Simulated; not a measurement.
# Al3BiAs2 at 3 levels of theory: results, times and hardware

The system is a crystal of composition Al3BiAs2. A run at the HSE06 level (6 atoms, 4×4×4 k mesh) needed 63 s, on 4 threads of an Arm Neoverse V1. Every run below took under five minutes.

Cell: 6 atoms, space group I-4m2, edges of 9.341 Å, angles of 154.2°, 154.2° and 36.8°, 25.69 Å³ per atom. Single points with forces and stress, run with an electronic-structure code. Settings: no spin polarisation.

| Method | Basis | k mesh | Gap (eV) | Pressure (GPa) | Largest force (eV/Å) | Wall time | Hardware |
| --- | --- | --- | --- | --- | --- | --- | --- |
| PBE | PAW, 420 eV | 6×6×6 | 0.59 | 1.6 | 0.034 | 4.8 s | 4 threads, Arm Neoverse V1 |
| r²SCAN | PAW, 500 eV | 8×8×8 | 1.07 | 0.0 | 0.003 | 24 s | 2 threads, Arm Neoverse V2 |
| HSE06 | PAW, 420 eV | 4×4×4 | 1.30 | 0.0 | 0.056 | 63 s | 4 threads, Arm Neoverse V1 |

No ratio to PBE is drawn for r²SCAN or HSE06, since the runs differ in hardware or settings.

The HSE06 run was launched with `dft run input.yaml --threads 4 --pin off --max-ram 4608MiB --backend cpu --events-out ev --progress --plain --runs-dir out`.

Each time is the wall time of a single run on a host shared with other jobs, which makes it rough. The times of the program are those of a development build of December 2026. Gaps are read on the k mesh, which can miss the band edges. Results belong to these settings; their convergence is not shown here.
